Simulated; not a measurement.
# The cost of calculations on Be4Se3

Be4Se3 has 7 atoms, and is taken here with a charge of +1 and with spin multiplicity 2. A run at the CCSD(T)/def2-SVP level (132 basis functions) finished in 2.1 min, on 4 threads of an Arm Neoverse V1, building on an earlier run. Every run below took under five minutes.

Neighbour distances: Be–Se 2.12 to 2.27 Å, Be–Be 2.33 to 2.38 Å. Single points, computed with an electronic-structure code. Settings: unrestricted; no search from other starts; started from an earlier run. Each one ran with 4 threads of an Arm Neoverse V1.

| Method | Basis | Energy (hartree) | Correlation energy (hartree) | Wall time | Notes |
| --- | --- | --- | --- | --- | --- |
| PBE-D4 | def2-TZVP (220 functions) | −7262.44337 | – | 7.5 s | also forces |
| r²SCAN-D4 | def2-TZVP (220 functions) | −7263.57189 | – | 18 s |  |
| HF | def2-TZVP (220 functions) | −7258.07477 | – | 8.0 s |  |
| BHLYP-D4 | def2-TZVP (220 functions) | −7263.58330 | – | 16 s |  |
| PBE0-D4 | def2-TZVP (220 functions) | −7262.69692 | – | 14 s |  |
| r²SCAN0-D4 | def2-TZVP (220 functions) | −7263.55306 | – | 25 s |  |
| MP2 | def2-TZVP (220 functions) | −7259.12794 | −1.05317 | 11 s | 27 frozen orbitals |
| CCSD(T) | def2-SVP (132 functions) | −7257.93321 | −0.82954 | 2.1 min | 27 frozen orbitals |

No ratio to PBE-D4/def2-TZVP is drawn for the higher levels, since the runs differ in settings.

The CCSD(T)/def2-SVP run was launched with `dft run in.yaml --threads 4 --pin off --events-out ev --progress --plain --max-ram 4787MiB`.

Each time is the wall time of a single run on a shared host, where other jobs can slow it. The program was a development build of December 2026, and later builds may differ in speed. The results hold for the settings shown, and need not be converged.
